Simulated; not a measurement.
# How long does HSE06 take for TaW31S64?

The system is a supercell of composition TaW31S64. A run at the HSE06 level (96 atoms, 1×1×1 shifted k mesh) needed 2.0 min, on one NVIDIA H100 GPU and 4 threads of an AMD EPYC 7R13 (Zen 3), building on an earlier run. Every run below took under five minutes.

Cell: 96 atoms, edges of 12.508, 12.508 and 12.165 Å, angles of 90°, 90° and 120°, 17.17 Å³ per atom. Single points with forces, computed with an electronic-structure code. Settings: spin-polarised; total moment held. Each run used one NVIDIA H100 GPU and 4 threads of an AMD EPYC 7R13 (Zen 3).
- PBE (plane waves to 420 eV with PAW (an earlier set); 2×2×2 shifted mesh; started from an earlier run; also populations, field gradients and analysis of states): 48 s; no gap, largest force 0.090 eV/Å, net moment 1.00 μB
- r²SCAN (plane waves to 500 eV with PAW (an earlier set); 1×1×1 shifted mesh): 11 s; gap 0.07 eV, largest force 0.294 eV/Å, net moment 1.00 μB
- HSE06 (plane waves to 420 eV with PAW (an earlier set); 1×1×1 shifted mesh; started from an earlier run; also populations, field gradients and analysis of states): 2.0 min; largest force 0.521 eV/Å

No ratio to PBE is drawn for r²SCAN or HSE06, since the runs differ in settings. At one k point in this cell, the results of HSE06 may be off.

Each time is the wall time of a single run on a host shared with other jobs, which makes it rough. Other jobs may have used the GPU too. The times of the program are those of a development build of December 2026. With spin, its times can include a search for a lower state. Gaps lie between the cell's highest filled and lowest empty level on the k mesh. The results hold for the settings shown, and need not be converged.
